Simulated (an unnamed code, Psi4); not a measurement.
GeSiH3OF: results and run times by method

GeSiH3OF (SMILES [F][Ge][O][SiH3]) has 7 atoms, and is taken here as neutral and with spin multiplicity 1. A run at the CCSD(T)/def2-TZVPP level (194 basis functions) took 63 s in the unnamed code, on 4 threads of an Arm Neoverse V1.

Neighbour distances: Ge–F 1.76 Å, Ge–O 1.77 Å, Si–O 1.65 Å, Si–H 1.48 Å. Single points, run with the unnamed code. Hardware for each run: 4 threads of an Arm Neoverse V1.

Method      Basis                       Energy (hartree)  Correlation energy (hartree)  HOMO–LUMO gap (eV)  Dipole (D)  Wall time  Notes
LDA         def2-TZVPP (194 functions)  −2538.05547       –                             4.21                –           0.85 s
revPBE-D4   def2-TZVPP (194 functions)  −2543.29370       –                             4.28                –           1.4 s
B97M-V      def2-TZVPP (194 functions)  −2543.03790       –                             4.66                –           6.5 s
r²SCAN-D4   def2-TZVPP (194 functions)  −2543.44857       –                             4.64                1.37        3.5 s      also forces
HF          cc-pVTZ-DK (179 functions)  −2563.02118       –                             –                   1.69        2.2 s      also forces
HSE06-D4    def2-TZVPP (194 functions)  −2542.98724       –                             5.48                –           2.3 s
PBE0-D4     def2-TZVPP (194 functions)  −2543.00097       –                             6.26                –           2.1 s
r²SCANh-D4  def2-TZVPP (194 functions)  −2543.42740       –                             5.39                –           3.8 s
B2PLYP      def2-TZVPP (194 functions)  −2542.97909       –                             –                   –           3.7 s      16 frozen orbitals
MP2         def2-QZVPP (363 functions)  −2541.77077       −1.15632                      –                   –           13 s       16 frozen orbitals
RPA@PBE     def2-TZVPP (194 functions)  −2541.80134       −1.32333                      –                   –           3.4 s      16 frozen orbitals
CCSD(T)     def2-TZVPP (194 functions)  −2541.44028       −0.88634                      –                   –           63 s       16 frozen orbitals

With matching settings and hardware, B2PLYP/def2-TZVPP took about 2.7 times as long as revPBE-D4/def2-TZVPP, RPA@PBE/def2-TZVPP about 2.4 times and CCSD(T)/def2-TZVPP about 45 times. No ratio to revPBE-D4/def2-TZVPP is drawn for r²SCAN-D4/def2-TZVPP or MP2/def2-QZVPP, since the runs differ in settings.

Neighbour distances: Ge–F 1.76 Å, Ge–O 1.77 Å, Si–O 1.65 Å, Si–H 1.48 Å. Single points, computed with Psi4 1.11. Settings: density fitting. Each run used 2 threads of an AMD EPYC 7R43 (Zen 3).

Method     Basis                       Energy (hartree)  Correlation energy (hartree)  HOMO–LUMO gap (eV)  Dipole (D)  Notes
PBE-D4     def2-TZVPP (194 functions)  −2542.92547       –                             4.26                1.37
r²SCAN-D4  def2-TZVPP (194 functions)  −2543.44847       –                             4.63                1.37
B3LYP-D4   def2-TZVPP (194 functions)  −2543.64561       –                             5.86                1.54
MP2        def2-QZVPP (363 functions)  −2541.77036       −1.15613                      –                   –           16 frozen orbitals; density fitting for correlation
CCSD(T)    def2-TZVPP (194 functions)  −2541.44082       −0.88705                      –                   –           16 frozen orbitals; density fitting for correlation

No ratio to PBE-D4/def2-TZVPP is drawn for the higher levels, since the runs differ in settings.

The CCSD(T)/def2-TZVPP (unnamed code) run was launched with:
    dft run in.yaml --threads 4 --pin off --events-out ev --progress --plain --max-ram 10444MiB

Each time is the wall time of a single run on a host shared with other jobs, which makes it rough. The unnamed code was a development build of December 2026, and later builds may differ in speed. Unless noted, its times include a search for a lower state from other starts. Results belong to these settings; their convergence is not shown here.
